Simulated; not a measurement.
# What BLYP and PBE0 cost for CH3Cl2NOW

CH3Cl2NOW has 9 atoms, and is taken here with a charge of +1 and with spin multiplicity 2. A run at the PBE0/def2-SVPD level (176 basis functions) needed 25 s, on 2 threads of an Arm Neoverse V2. Every run below took under a minute.

Neighbour distances include: W–Cl 2.29 Å, W–O 1.70 Å, W–N 1.73 Å, C–N 1.42 Å. Single point, computed with an electronic-structure code. Settings: def2-SVPD (176 functions); unrestricted; core potential. PBE0 took 25 s on 2 threads of an Arm Neoverse V2. Result: energy −1156.30544 hartree.

Another geometry was used too. Neighbour distances include: W–Cl 2.27 Å, W–O 1.70 Å, W–N 1.74 Å, C–N 1.42 Å. Single point, run with an electronic-structure code. Settings: def2-TZVPP (275 functions); unrestricted; density fitting; core potential. BLYP took 16 s on 4 threads of an Arm Neoverse V2. Result: energy −1157.30631 hartree.

The PBE0/def2-SVPD run was launched with `dft run input.yaml --threads 2 --pin off --max-ram 5220MiB --events-out events.jsonl --progress --plain --runs-dir runs`.

Times are wall-clock times, each measured once on a host shared with other jobs, which makes it rough. The program was a development build of December 2026, and later builds may differ in speed. Unless noted, its times include a search for a lower state from other starts. The results hold for the settings shown, and need not be converged.
